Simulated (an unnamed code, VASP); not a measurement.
# LaVO3: results and run times by method

The system is a crystal of composition LaVO3.

Cell: 5 atoms, space group Pm-3m, edges of 3.910 Å, angles of 90°, 11.96 Å³ per atom. Single points with fields on a grid, run with VASP 6.6.1. Settings: no spin polarisation.

| Method | Basis | k mesh | Gap (eV) | Pressure (GPa) | Wall time | Hardware | Notes |
| --- | --- | --- | --- | --- | --- | --- | --- |
| LDA+U | PAW (La, O, V_sv), 600 eV | 5×5×5 | none | −8.4 | 25 s | 1 MPI rank, AMD EPYC 9R14 (Zen 4) | U = 8 eV on V |
| PBE | PAW (La, O, V_sv), 520 eV | 8×8×8 | none | −3.2 | 47 s | 1 MPI rank, Intel Xeon 6975P-C (Granite Rapids) |  |

No ratio is drawn from the two times, since the runs differ in hardware and settings.

Another cell: 5 atoms, space group Pm-3m, edges of 3.970 Å, angles of 90°, 12.52 Å³ per atom. Single point with forces and stress, computed with the unnamed code. Settings: plane waves to 500 eV with PAW; a 5×5×5 k mesh; spin-polarised; r²SCAN. Result: no gap, pressure −9.6 GPa, net moment 2.00 μB.

The r²SCAN run was launched with `dft run input.yaml --threads 1 --pin off --max-ram 2560MiB --backend cpu --events-out ev --progress --plain --runs-dir out`.

Times are wall-clock times, each measured once on a shared host, where other jobs can slow it. The unnamed code was a development build of December 2026. The results hold for the settings shown, and need not be converged.
